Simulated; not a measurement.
# How long does CCSD(T) take for C4H3BrO?

C4H3BrO (SMILES O=C=CC=CBr) has 9 atoms, and is taken here as neutral and with spin multiplicity 1. A run at the CCSD(T)/def2-SVP level (117 basis functions) finished in 18 s, on 2 threads of an Intel Xeon Platinum 8259CL (Cascade Lake). Every run below took under a minute.

Neighbour distances: C–Br 1.90 Å, C–O 1.16 Å, C–C 1.33 to 1.45 Å, C–H 1.09 Å. Single points, computed with an electronic-structure code. Hardware for each run: 2 threads of an Intel Xeon Platinum 8259CL (Cascade Lake).

| Method | Basis | Energy (hartree) | Correlation energy (hartree) | Wall time | Notes |
| --- | --- | --- | --- | --- | --- |
| MP2 | def2-TZVPP (245 functions) | −2801.65591 | −1.12437 | 9.9 s | 14 frozen orbitals |
| CCSD(T) | def2-SVP (117 functions) | −2800.93620 | −0.98590 | 18 s | 14 frozen orbitals |

No ratio is drawn from the two times, since the runs differ in settings.

Another geometry was used too. Neighbour distances: C–Br 1.89 Å, C–O 1.16 Å, C–C 1.30 to 1.44 Å, C–H 1.08 Å. Single point, run with an electronic-structure code. Settings: def2-SVP (117 functions); no search from other starts. r²SCAN-D4 took 2.3 s on 2 threads of an Intel Xeon Platinum 8259CL (Cascade Lake). Result: energy −2802.94070 hartree.

The CCSD(T)/def2-SVP run was launched with `dft run input.yaml --threads 2 --pin off --max-ram 4350MiB --events-out events.jsonl --progress --plain --runs-dir runs`.

Times are wall-clock times, each measured once on a shared host, where other jobs can slow it. The program was a development build of December 2026, and later builds may differ in speed. Unless noted, its times include a search for a lower state from other starts. Results belong to these settings; their convergence is not shown here.
